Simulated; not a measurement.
# What PBE and CCSD(T) cost for La2O3

La2O3 has 5 atoms, and is taken here with a charge of +1 and with spin multiplicity 2. A run at the CCSD(T)/def2-TZVP level (173 basis functions) finished in 10 min, on 4 threads of an Arm Neoverse V1, building on an earlier run.

Neighbour distances: La–La 3.42 Å, La–O 2.13 to 2.36 Å, O–O 1.43 Å. Single points, computed with an electronic-structure code. Settings: def2-TZVP (173 functions); unrestricted; no search from other starts; core potential; started from an earlier run. Hardware for each run: 4 threads of an Arm Neoverse V1.

| Method | Energy (hartree) | Correlation energy (hartree) | Wall time | Notes |
| --- | --- | --- | --- | --- |
| PBE-D4 | −288.65864 | – | 4.4 s | also forces |
| r²SCAN-D4 | −288.76043 | – | 9.5 s |  |
| LC-ωPBE | −288.71390 | – | 7.0 s |  |
| PBE0-D4 | −288.58472 | – | 5.5 s |  |
| r²SCAN0-D4 | −288.64642 | – | 12 s |  |
| RPA@PBE | −288.46862 | −1.68624 | 7.5 s | 3 frozen orbitals |
| CCSD(T) | −288.04776 | −1.17060 | 10 min | 3 frozen orbitals |

No ratio to PBE-D4 is drawn for the higher levels, since the runs differ in settings.

The CCSD(T) run was launched with `dft run in.yaml --threads 4 --pin off --events-out ev --progress --plain --max-ram 4787MiB`.

Each time is the wall time of a single run on a host shared with other jobs, which makes it rough. The times of the program are those of a development build of December 2026. Results belong to these settings; their convergence is not shown here.
